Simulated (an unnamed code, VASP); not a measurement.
# HfTi3O8: results and run times by method

The system is a crystal of composition HfTi3O8. A run at the HSE06 level (12 atoms, 4×4×4 k mesh) took 1.7 min in the unnamed code, on one NVIDIA H100 GPU and 2 threads of an AMD EPYC 7R13 (Zen 3).

Cell: 12 atoms, space group Cmmm, edges of 5.950, 5.950 and 3.454 Å, angles of 90°, 90° and 109.7°, 9.60 Å³ per atom. Single points with forces, stress and bands on a path, computed with the unnamed code. Settings: no spin polarisation. Each one ran with one NVIDIA H100 GPU and 2 threads of an AMD EPYC 7R13 (Zen 3).

| Method | Basis | k mesh | Gap (eV) | Pressure (GPa) | Largest force (eV/Å) | Wall time | Notes |
| --- | --- | --- | --- | --- | --- | --- | --- |
| PBE | PAW, 420 eV | 6×6×8 | 1.27 | 5.9 | 0.052 | 12 s | also fields on a grid |
| r²SCAN | PAW, 500 eV | 6×6×8 | 1.63 | 0.0 | 0.002 | 12 s | also fields on a grid |
| HSE06 | PAW, 420 eV | 4×4×4 | 2.74 | −2.9 | 0.133 | 1.7 min |  |
| PBE0 | PAW, 420 eV | 4×4×4 | 3.46 | −3.0 | 0.141 | 78 s | also fields on a grid |

No ratio to PBE is drawn for r²SCAN, HSE06 or PBE0, since the runs differ in settings.

Starting cell: 12 atoms, space group Cmmm, edges of 4.701, 4.701 and 6.079 Å, angles of 90°, 90° and 90.4°, 11.19 Å³ per atom. Relaxations of cell and atoms, computed with VASP 6.6.1. Settings: a 6×6×4 k mesh; no spin polarisation.

| Method | Basis | Relaxed volume (Å³/atom) | Gap (eV) |
| --- | --- | --- | --- |
| PBEsol | PAW (Hf_pv, O, Ti_sv), 600 eV | 10.83 | 1.96 |
| r²SCAN | PAW (Hf_pv, O, Ti_sv), 660 eV | 10.92 | 2.36 |

Each step of the r²SCAN (VASP) run was launched with `mpirun -np 1 vasp_std > vasp.out`.

Times are wall-clock times, each measured once on a shared host, where other jobs can slow it. Other jobs may have used the GPU too. The unnamed code was a development build of December 2026, and later builds may differ in speed. Gaps are read on the k mesh, which can miss the band edges. The results hold for the settings shown, and need not be converged.
